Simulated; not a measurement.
# The cost of calculations on CAuFO

CAuFO has 4 atoms, and is taken here with a charge of −1 and with spin multiplicity 2. A run at the PBE0-D4/def2-TZVPD level (160 basis functions) needed 5.5 s, on 4 threads of an Arm Neoverse V2, building on an earlier run. Every run below took under a minute.

Neighbour distances: Au–F 1.92 Å, Au–C 1.85 Å, C–O 1.15 Å. Single points, run with an electronic-structure code. Settings: def2-TZVPD (160 functions); unrestricted; no search from other starts; core potential; started from an earlier run. Each one ran with 4 threads of an Arm Neoverse V2.

| Method | Energy (hartree) | Wall time |
| --- | --- | --- |
| PBE-D4 | −348.89163 | 4.2 s |
| r²SCAN-D4 | −349.02228 | 53 s |
| PBE0-D4 | −348.82804 | 5.5 s |

No ratio to PBE-D4 is drawn for r²SCAN-D4 or PBE0-D4, because of a start from an earlier run. The highest filled level lies above zero in at least one run, where the extra charge is then held only by the finite basis.

The PBE0-D4 run was launched with `dft run in.yaml --threads 4 --pin off --events-out ev --progress --plain --max-ram 3916MiB`.

Times are wall-clock times, each measured once on a shared host, where other jobs can slow it. The times of the program are those of a development build of December 2026. The results hold for the settings shown, and need not be converged.
